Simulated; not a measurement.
# How long does PBE0 take for CCaFP?

CCaFP (SMILES [F][Ca][C]#P) has 4 atoms, and is taken here as neutral and with spin multiplicity 3, which need not be its ground state. A run at the PBE0/def2-TZVPD level (156 basis functions) finished in 87 s, on 1 thread of an Arm Neoverse V1. Every run below took under five minutes.

Neighbour distances: Ca–F 1.96 Å, Ca–C 2.36 Å, C–P 1.57 Å. Single point, computed with an electronic-structure code. Settings: def2-TZVPD (156 functions); unrestricted. PBE0 took 87 s on 1 thread of an Arm Neoverse V1. Result: energy −1156.42485 hartree.

Another geometry was used too. Neighbour distances: Ca–F 1.86 Å, Ca–C 2.21 Å, C–P 1.56 Å. Single point, run with an electronic-structure code. Settings: def2-SVP (70 functions); unrestricted; no search from other starts. r²SCAN-D4 took 11 s on 1 thread of an Arm Neoverse V1. Result: energy −1156.36879 hartree.

The PBE0/def2-TZVPD run was launched with `dft run input.yaml --threads 1 --pin off --max-ram 2610MiB --events-out events.jsonl --progress --plain --runs-dir runs`.

Each time is the wall time of a single run on a host shared with other jobs, which makes it rough. The times of the program are those of a development build of December 2026. Unless noted, its times include a search for a lower state from other starts. The results hold for the settings shown, and need not be converged.
